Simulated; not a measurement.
# AgZn3 at 2 levels of theory: results, times and hardware

The system is a crystal of composition AgZn3. A relaxation of cell and atoms at the r²SCAN level (4 atoms, 6×6×4 k mesh) needed 46 s, on 1 thread of an Arm Neoverse V2.

Starting cell: 4 atoms, space group P6/mmm, edges of 4.068, 4.068 and 4.293 Å, angles of 90°, 90° and 120°, 15.38 Å³ per atom. Relaxations of cell and atoms, computed with an electronic-structure code. Settings: a 6×6×4 k mesh; no spin polarisation. Hardware for each run: 1 thread of an Arm Neoverse V2.

| Method | Basis | Relaxed volume (Å³/atom) | Gap (eV) | Wall time |
| --- | --- | --- | --- | --- |
| PBE | PAW, 420 eV | 22.78 | none | 32 s |
| r²SCAN | PAW, 500 eV | 21.55 | none | 46 s |

No cost ratio is given, since the runs differ in settings.

The r²SCAN run was launched with `dft run input.yaml --threads 1 --pin off --max-ram 3072MiB --backend cpu --events-out ev --progress --plain --runs-dir out`.

Each time is the wall time of a single run on a shared host, where other jobs can slow it. The times of the program are those of a development build of December 2026. The results hold for the settings shown, and need not be converged.
